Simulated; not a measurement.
# SiNTe: results and run times by method

SiNTe (SMILES N1=[Si-][Te]1) has 3 atoms, and is taken here with a charge of −1 and with spin multiplicity 1. A run at the CCSD(T)/def2-TZVPPD level (144 basis functions) needed 27 s, on 1 thread of an Intel Xeon Platinum 8259CL (Cascade Lake). Every run below took under a minute.

Neighbour distances: Si–Te 2.58 Å, N–Te 2.30 Å, Si–N 1.63 Å. Single points, run with an electronic-structure code. Each run used 1 thread of an Intel Xeon Platinum 8259CL (Cascade Lake).

| Method | Basis | Energy (hartree) | HOMO–LUMO gap (eV) | Wall time | Notes |
| --- | --- | --- | --- | --- | --- |
| r²SCAN-D4 | def2-SVPD (79 functions) | −612.20216 | 2.19 | 1.9 s | no search from other starts; core potential |
| HF | STO-3G (41 functions) | −6886.31185 | – | 0.56 s |  |

No cost ratio is given, since the runs differ in settings. The highest filled level lies above zero in at least one run, where the extra charge is then held only by the finite basis.

Another geometry was used too. Neighbour distances: Si–Te 2.60 Å, N–Te 2.24 Å, Si–N 1.65 Å. Single point, computed with an electronic-structure code. Settings: def2-TZVPPD (144 functions); core potential. CCSD(T) (10 frozen orbitals) took 27 s on 1 thread of an Intel Xeon Platinum 8259CL (Cascade Lake). Result: energy −611.20170 hartree, correlation energy −0.79827 hartree.

The CCSD(T)/def2-TZVPPD run was launched with `dft run input.yaml --threads 1 --pin off --max-ram 2610MiB --events-out events.jsonl --progress --plain --runs-dir runs`.

Each time is the wall time of a single run on a host shared with other jobs, which makes it rough. The program was a development build of December 2026, and later builds may differ in speed. Unless noted, its times include a search for a lower state from other starts. Results belong to these settings; their convergence is not shown here.
